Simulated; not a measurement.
# Timings for CH5NSSi: r²SCAN and PBE0

CH5NSSi (SMILES CS[Si]N) has 9 atoms, and is taken here as neutral and with spin multiplicity 3, which need not be its ground state. A run at the PBE0/def2-TZVPD level (208 basis functions) needed 8.1 s, on 2 threads of an AMD EPYC 7B13 (Zen 3). Every run below took under ten seconds.

Neighbour distances include: Si–S 2.16 Å, C–S 1.82 Å, Si–N 1.72 Å, N–H 1.01 to 1.02 Å. Single point, computed with an electronic-structure code. Settings: def2-TZVPD (208 functions); unrestricted. PBE0 took 8.1 s on 2 threads of an AMD EPYC 7B13 (Zen 3). Result: energy −783.16968 hartree.

Another geometry was used too. Neighbour distances include: Si–S 2.19 Å, C–S 1.82 Å, Si–N 1.70 Å, N–H 1.00 to 1.01 Å. Single point, run with an electronic-structure code. Settings: def2-SVP (89 functions); unrestricted; no search from other starts. r²SCAN-D4 took 2.0 s on 2 threads of an AMD EPYC 7B13 (Zen 3). Result: energy −783.07687 hartree.

The PBE0/def2-TZVPD run was launched with `dft run input.yaml --threads 2 --pin off --max-ram 5220MiB --events-out events.jsonl --progress --plain --runs-dir runs`.

Each time is the wall time of a single run on a host shared with other jobs, which makes it rough. The program was a development build of December 2026, and later builds may differ in speed. Unless noted, its times include a search for a lower state from other starts. Results belong to these settings; their convergence is not shown here.
